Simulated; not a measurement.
# Timings for C2H3NS: BLYP, CCSD(T) and more

C2H3NS (SMILES C1=NCS1) has 7 atoms, and is taken here as neutral and with spin multiplicity 1. A run at the CCSD(T)/def2-TZVPP level (177 basis functions) finished in 35 s, on 2 threads of an Arm Neoverse V2. Every run below took under a minute.

Neighbour distances: C–S 1.75 to 1.85 Å, C–N 1.28 to 1.45 Å, C–H 1.09 Å. Single points, run with an electronic-structure code.

| Method | Basis | Energy (hartree) | Correlation energy (hartree) | HOMO–LUMO gap (eV) | Wall time | Hardware | Notes |
| --- | --- | --- | --- | --- | --- | --- | --- |
| BLYP-D4 | def2-TZVPP (177 functions) | −530.93831 | – | 4.40 | 1.6 s | 2 threads, Arm Neoverse V2 |  |
| revPBE-D4 | def2-TZVPP (177 functions) | −530.88920 | – | 4.48 | 1.6 s | 2 threads, Arm Neoverse V2 |  |
| B97M-V | def2-TZVPP (177 functions) | −530.86514 | – | 5.01 | 7.5 s | 2 threads, Arm Neoverse V2 |  |
| r²SCAN-D4 | def2-TZVPP (177 functions) | −530.87047 | – | – | 4.2 s | 2 threads, Arm Neoverse V1 |  |
| HSE06-D4 | def2-TZVPP (177 functions) | −530.66871 | – | 5.87 | 2.4 s | 2 threads, Arm Neoverse V2 |  |
| PBE0-D4 | def2-TZVPP (177 functions) | −530.68335 | – | 6.66 | 2.3 s | 2 threads, Arm Neoverse V2 |  |
| ωB97X-V | def2-TZVPP (177 functions) | −530.87156 | – | 11.24 | 6.5 s | 2 threads, Arm Neoverse V2 |  |
| PBE-QIDH | def2-TZVPP (177 functions) | −530.56902 | – | – | 4.0 s | 2 threads, Arm Neoverse V2 | 8 frozen orbitals |
| MP2 | def2-QZVPP (331 functions) | −530.22800 | −0.74391 | – | 13 s | 2 threads, Arm Neoverse V2 | 8 frozen orbitals |
| RPA@PBE | def2-TZVPP (177 functions) | −530.53676 | −1.11631 | – | 4.1 s | 2 threads, Arm Neoverse V2 | 8 frozen orbitals |
| CCSD(T) | def2-TZVPP (177 functions) | −530.22348 | −0.75659 | – | 35 s | 2 threads, Arm Neoverse V2 | 8 frozen orbitals |

On like hardware and at like settings, PBE-QIDH/def2-TZVPP took about 2.4 times as long as BLYP-D4/def2-TZVPP, RPA@PBE/def2-TZVPP about 2.5 times and CCSD(T)/def2-TZVPP about 21 times. No ratio to BLYP-D4/def2-TZVPP is drawn for r²SCAN-D4/def2-TZVPP or MP2/def2-QZVPP, since the runs differ in hardware or settings.

The CCSD(T)/def2-TZVPP run was launched with `dft run in.yaml --threads 2 --pin off --events-out ev --progress --plain --max-ram 4352MiB`.

Times are wall-clock times, each measured once on a host shared with other jobs, which makes it rough. The program was a development build of December 2026, and later builds may differ in speed. Unless noted, its times include a search for a lower state from other starts. Results belong to these settings; their convergence is not shown here.
